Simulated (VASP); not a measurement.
# How long does r²SCAN take for BP2?

The system is a periodic cell of composition BP2. A run at the r²SCAN level (6 atoms, 10×8×6 k mesh) finished in 17 min in VASP, with 1 MPI rank on an AMD EPYC (Zen 5).

Cell: 6 atoms, space group P-1, edges of 3.274, 5.009 and 5.500 Å, angles of 74.8°, 89.3° and 74.5°, 13.95 Å³ per atom. Single points with forces and stress, run with VASP 6.6.1. Settings: a 10×8×6 k mesh; no spin polarisation. Each one ran with 1 MPI rank on an AMD EPYC (Zen 5).

| Method | Basis | Gap (eV) | Pressure (GPa) | Largest force (eV/Å) | Wall time | Notes |
| --- | --- | --- | --- | --- | --- | --- |
| PBE | PAW (B, P), 520 eV | none | −0.2 | 0.039 | 3.3 min | also fields on a grid |
| r²SCAN | PAW (B, P), 550 eV | none | −1.5 | 0.271 | 17 min |  |

No ratio is drawn from the two times, since the runs differ in settings. The time of r²SCAN includes a first step with PBE, which took 4.1 min.

Each step of the r²SCAN run was launched with `mpirun -np 1 vasp_std > vasp.out`.

Each time is the wall time of a single run on a host shared with other jobs, which makes it rough. The results hold for the settings shown, and need not be converged.
